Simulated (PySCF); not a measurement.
How long does PBE0 take for C6H7N?

C6H7N (SMILES C=CC(C#N)C=C) has 14 atoms, and is taken here as neutral and with spin multiplicity 1. An NMR calculation at the PBE0/pcSseg-1 level (154 basis functions) took 16 s in PySCF, on 1 thread of an Arm Neoverse V1. Every run below took under a minute.

Neighbour distances: C–N 1.12 Å, C–C 1.28 to 1.54 Å, C–H 1.04 to 1.16 Å. TDDFT calculation with polarisability, computed with PySCF 2.14.0 (with in-house routines). Settings: def2-SVPD (196 functions); density fitting. CAM-B3LYP (5 singlets and 2 triplets) took 31 s on 1 thread of an Arm Neoverse V1. Result: lowest singlet excitation 6.92 eV, HOMO–LUMO gap 9.87 eV.

The geometry is the same as above. NMR calculation with field gradients, computed with PySCF 2.14.0 (with in-house routines). Settings: pcSseg-1 (154 functions); density fitting. PBE0 took 16 s on 1 thread of an Arm Neoverse V1. Result: mean C shielding 68.3 ppm, mean H shielding 25.82 ppm, HOMO–LUMO gap 7.46 eV.

Each time is the wall time of a single run on a host shared with other jobs, which makes it rough. The results hold for the settings shown, and need not be converged.
